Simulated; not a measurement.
Timings for PdAuCl3: PBEsol and r²SCAN

The system is a crystal of composition PdAuCl3. A relaxation of cell and atoms at the r²SCAN+rVV10 level (10 atoms, 6×6×4 k mesh) needed 2.1 min, on 4 threads of an Arm Neoverse V1.

Starting cell: 10 atoms, space group P6_3/mmc, edges of 6.881, 6.881 and 5.143 Å, angles of 90°, 90° and 120°, 21.09 Å³ per atom. Relaxation of cell and atoms, run with an electronic-structure code. Further output: fields on a grid. Settings: plane waves to 500 eV with PAW; a 6×6×4 k mesh; no spin polarisation. r²SCAN+rVV10 took 2.1 min on 4 threads of an Arm Neoverse V1. Result: relaxed volume 21.67 Å³/atom, no gap.

Starting cell: 10 atoms, space group P6_3/mmc, edges of 6.920, 6.920 and 6.165 Å, angles of 90°, 90° and 120°, 25.57 Å³ per atom. Relaxation of cell and atoms, computed with an electronic-structure code. Further output: fields on a grid. Settings: plane waves to 420 eV with PAW; a 6×6×6 k mesh; no spin polarisation. PBEsol took 1.8 min on 4 threads of an Arm Neoverse V1. Result: relaxed volume 21.09 Å³/atom, no gap.

The r²SCAN+rVV10 run was launched with:
    dft run input.yaml --threads 4 --pin off --max-ram 4608MiB --backend cpu --events-out ev --progress --plain --runs-dir out

Times are wall-clock times, each measured once on a shared host, where other jobs can slow it. The program was a development build of December 2026, and later builds may differ in speed. The results hold for the settings shown, and need not be converged.
